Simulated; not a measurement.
# NaSnH2SeOF: results and run times by method

NaSnH2SeOF has 7 atoms, and is taken here as neutral and with spin multiplicity 1. A run at the r²SCAN-D4/def2-SVP level (111 basis functions) needed 5.7 s, on 2 threads of an Intel Xeon at 2.5 GHz (Skylake/Cascade Lake). Every run below took under ten seconds.

Neighbour distances include: Sn–Se 2.64 Å, Na–Sn 2.99 Å, Sn–F 2.24 Å, Sn–O 2.18 Å. Single points, computed with an electronic-structure code. Each one ran with 2 threads of an Intel Xeon at 2.5 GHz (Skylake/Cascade Lake).

| Method | Basis | Energy (hartree) | Wall time | Notes |
| --- | --- | --- | --- | --- |
| r²SCAN-D4 | def2-SVP (111 functions) | −2954.06533 | 5.7 s | no search from other starts; core potential |
| HF | STO-3G (66 functions) | −8669.88027 | 2.6 s |  |

No ratio is drawn from the two times, since the runs differ in settings.

The r²SCAN-D4/def2-SVP run was launched with `dft run input.yaml --threads 2 --pin off --max-ram 4350MiB --events-out events.jsonl --progress --plain --runs-dir runs`.

Each time is the wall time of a single run on a host shared with other jobs, which makes it rough. The times of the program are those of a development build of December 2026. Unless noted, its times include a search for a lower state from other starts. Results belong to these settings; their convergence is not shown here.
